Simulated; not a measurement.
# The cost of calculations on CH9BGeOSi

CH9BGeOSi has 14 atoms, and is taken here as neutral and with spin multiplicity 1. A run at the CCSD(T)/def2-SVP level (137 basis functions) took 68 s, on 2 threads of an Intel Xeon at 2.5 GHz (Skylake/Cascade Lake). Every run below took under five minutes.

Neighbour distances include: Ge–Si 2.82 Å, B–Ge 2.16 Å, Si–O 1.66 Å, B–Si 1.91 Å. Single points, computed with an electronic-structure code. Hardware for each run: 2 threads of an Intel Xeon at 2.5 GHz (Skylake/Cascade Lake).
- PBE0 (def2-SVPD, 197 functions; also forces): 24 s; energy −2509.07191 hartree, HOMO–LUMO gap 5.46 eV, dipole 3.57 D
- MP2 (def2-TZVPP, 309 functions; 17 frozen orbitals): 37 s; energy −2507.91742 hartree, correlation energy −0.92517 hartree
- CCSD(T) (def2-SVP, 137 functions; 17 frozen orbitals): 68 s; energy −2507.30606 hartree, correlation energy −0.84949 hartree

No ratio to PBE0/def2-SVPD is drawn for MP2/def2-TZVPP or CCSD(T)/def2-SVP, since the runs differ in settings.

The CCSD(T)/def2-SVP run was launched with `dft run input.yaml --threads 2 --pin off --max-ram 5220MiB --events-out events.jsonl --progress --plain --runs-dir runs`.

Each time is the wall time of a single run on a shared host, where other jobs can slow it. The program was a development build of December 2026, and later builds may differ in speed. Unless noted, its times include a search for a lower state from other starts. The results hold for the settings shown, and need not be converged.
